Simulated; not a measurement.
Co4 at 3 levels of theory: results, times and hardware

Co4 has 4 atoms, and is taken here as neutral and with spin multiplicity 5, which need not be its ground state. A run at the PBE0-D4/def2-TZVP level (180 basis functions) needed 2.0 min, on 4 threads of an Arm Neoverse V1, building on an earlier run.

Neighbour distances: Co–Co 2.25 to 2.31 Å. Single points, run with an electronic-structure code. Settings: def2-TZVP (180 functions); unrestricted; no search from other starts; started from an earlier run. Each run used 4 threads of an Arm Neoverse V1.

Method   Energy (hartree)  Wall time
PBE-D4   −5530.20468       44 s
PBE0-D4  −5530.06544       2.0 min

No ratio is drawn from the two times, because of a start from an earlier run. ⟨S²⟩ of the unrestricted determinant reaches 8.20, against 6.00 for a pure spin state.

Neighbour distances at the start: Co–Co 2.25 Å. Geometry optimisation, run with an electronic-structure code. Settings: def2-SVP (124 functions); unrestricted; no search from other starts. r²SCAN-D4 took 6.3 min on 4 threads of an Arm Neoverse V1. Result: energy −5530.16687 hartree.

⟨S²⟩ of the unrestricted determinant reaches 8.90, against 6.00 for a pure spin state.

The PBE0-D4/def2-TZVP run was launched with:
    dft run in.yaml --threads 4 --pin off --events-out ev --progress --plain --max-ram 4787MiB

Times are wall-clock times, each measured once on a host shared with other jobs, which makes it rough. The times of the program are those of a development build of December 2026. The results hold for the settings shown, and need not be converged.
